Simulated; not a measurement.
# What PBE and CCSDT(Q) cost for C2Ge

C2Ge has 3 atoms, and is taken here with a charge of +1 and with spin multiplicity 4, which need not be its ground state. A run at the CCSDT(Q)/cc-pVTZ level (103 basis functions) took 21 s, on one NVIDIA H100 GPU and 2 threads of an AMD EPYC 7R13 (Zen 3).

Neighbour distances: Ge–C 1.89 Å, C–C 1.23 Å. Single points, run with an electronic-structure code.

| Method | Basis | Energy (hartree) | Correlation energy (hartree) | Wall time | Hardware | Notes |
| --- | --- | --- | --- | --- | --- | --- |
| BLYP | cc-pVTZ (103 functions) | −2152.71621 | – | 3.4 s | 1 × NVIDIA H100 + 2 threads, AMD EPYC 7R13 (Zen 3) | unrestricted |
| PBE | cc-pVTZ (103 functions) | −2152.25188 | – | 3.7 s | 1 × NVIDIA H100 + 2 threads, AMD EPYC 7R13 (Zen 3) | unrestricted |
| r²SCAN | cc-pVTZ (103 functions) | −2152.61100 | – | 4.4 s | 1 × NVIDIA H100 + 2 threads, AMD EPYC 7R13 (Zen 3) | unrestricted |
| HF | cc-pVTZ (103 functions) | −2150.65010 | – | 22 s | 1 thread, AMD EPYC 7R13 (Zen 3) | unrestricted |
| B3LYP | cc-pVTZ (103 functions) | −2152.70887 | – | 2.5 s | 1 × NVIDIA H100 + 2 threads, AMD EPYC 7R13 (Zen 3) | unrestricted |
| PBE0 | cc-pVTZ (103 functions) | −2152.30311 | – | 2.1 s | 1 × NVIDIA H100 + 2 threads, AMD EPYC 7R13 (Zen 3) | unrestricted |
| ωB97M-V | cc-pVTZ (103 functions) | −2152.52159 | – | 4.3 s | 1 × NVIDIA H100 + 2 threads, AMD EPYC 7R13 (Zen 3) | unrestricted |
| B2PLYP | cc-pVTZ (103 functions) | −2152.18346 | – | 3.4 s | 1 × NVIDIA H100 + 2 threads, AMD EPYC 7R13 (Zen 3) | 16 frozen orbitals; unrestricted |
| RPA@PBE | cc-pVTZ (103 functions) | −2151.11283 | −0.52699 | 3.5 s | 1 × NVIDIA H100 + 2 threads, AMD EPYC 7R13 (Zen 3) | 16 frozen orbitals; unrestricted |
| SC-NEVPT2(3,5) | cc-pVDZ (55 functions) | −2150.76307 | – | 22 s | 1 thread, Arm Neoverse V1 | frozen core; restricted open-shell |
| CCSD(T) | cc-pVTZ (103 functions) | −2150.95737 | −0.30725 | 9.5 s | 1 × NVIDIA H100 + 2 threads, AMD EPYC 7R13 (Zen 3) | 16 frozen orbitals; unrestricted |
| CCSDT | cc-pVDZ (55 functions) | −2150.80928 | −0.29522 | 28 s | 1 thread, Arm Neoverse V1 | 16 frozen orbitals; restricted open-shell; no search from other starts |
| CCSDT(Q) | cc-pVTZ (103 functions) | −2150.96619 | −0.31606 | 21 s | 1 × NVIDIA H100 + 2 threads, AMD EPYC 7R13 (Zen 3) | 16 frozen orbitals; unrestricted |

No ratio to PBE/cc-pVTZ is drawn for the higher levels, because of different hardware or settings or searches for a lower state. ⟨S²⟩ of the unrestricted determinant reaches 3.96, against 3.75 for a pure spin state. CCSDT(Q)/cc-pVTZ lies 8.82 millihartree below CCSD(T)/cc-pVTZ. The T1 diagnostic reaches 0.068, so coupled cluster is less dependable here than usual.

Another geometry was used too. Neighbour distances: Ge–C 1.96 Å, C–C 1.31 Å. Single points, run with an electronic-structure code. Settings: def2-TZVP (110 functions); unrestricted; no search from other starts; started from an earlier run. Each run used 4 threads of an AMD EPYC 9R45 (Zen 5).

| Method | Energy (hartree) | Correlation energy (hartree) | Wall time | Notes |
| --- | --- | --- | --- | --- |
| PBE-D4 | −2152.23030 | – | 1.4 s |  |
| MP2 | −2150.99691 | −0.37604 | 4.3 s | 11 frozen orbitals |

No ratio is drawn from the two times, because of a start from an earlier run. ⟨S²⟩ of the unrestricted determinant reaches 4.09, against 3.75 for a pure spin state.

The CCSDT(Q)/cc-pVTZ run was launched with `dft run in.yaml --threads 2 --pin off --events-out ev --progress --plain --max-ram 16896MiB --backend cuda --devices 0, --max-vram 18GiB`.

Each time is the wall time of a single run on a shared host, where other jobs can slow it. Other jobs may have used the GPU too. The program was a development build of December 2026, and later builds may differ in speed. Unless noted, its times include a search for a lower state from other starts. Results belong to these settings; their convergence is not shown here.
